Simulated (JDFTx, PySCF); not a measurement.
# Timings for GaHClF: G₀W₀@PBE0 and more

The system is GaHClF in a periodic box. A run at the G₀W₀@PBE0 level (4 atoms, 1×1×1 k mesh) finished in 21 s in PySCF, on 2 threads of an Arm Neoverse V1, building on an earlier run.

Cell: 4 atoms, edges of 12.000, 13.000 and 11.000 Å, angles of 90°. Single points, run with PySCF 2.14.0. Settings: Gaussian basis 6-31g* (all-electron); a 1×1×1 k mesh; no spin polarisation; integrals read from an earlier run. Each run used 2 threads of an Arm Neoverse V1.

| Method | Gap (eV) | Correlation energy (eV/atom) | Wall time | Notes |
| --- | --- | --- | --- | --- |
| RPA@PBE | – | −5.239 | 26 s | 15 frozen bands; time includes a second solve with a finite-size correction |
| G₀W₀@PBE0 | 11.91 | – | 21 s | 15 frozen bands |

No ratio is drawn from the two times, because of a start from an earlier run. The 11.91 eV of G₀W₀@PBE0 is a quasiparticle gap; its starting point has 7.86 eV.

Cell: 4 atoms, edges of 12.000, 13.000 and 11.000 Å, angles of 90°. Its atoms' positions may differ from those above. Single point with forces, run with JDFTx 1.7.0 (patched build). Settings: plane waves to 1143 eV with PseudoDojo-SR-PBE-0.5-standard with smoothed tails; a 1×1×1 k mesh; no spin polarisation. PBE result: gap 5.56 eV, largest force 0.474 eV/Å.

The G₀W₀@PBE0 run was launched with `OMP_NUM_THREADS=2 python -u run.py > log`.

Each time is the wall time of a single run on a shared host, where other jobs can slow it. Gaps lie between the cell's highest filled and lowest empty level on the k mesh. Results belong to these settings; their convergence is not shown here.
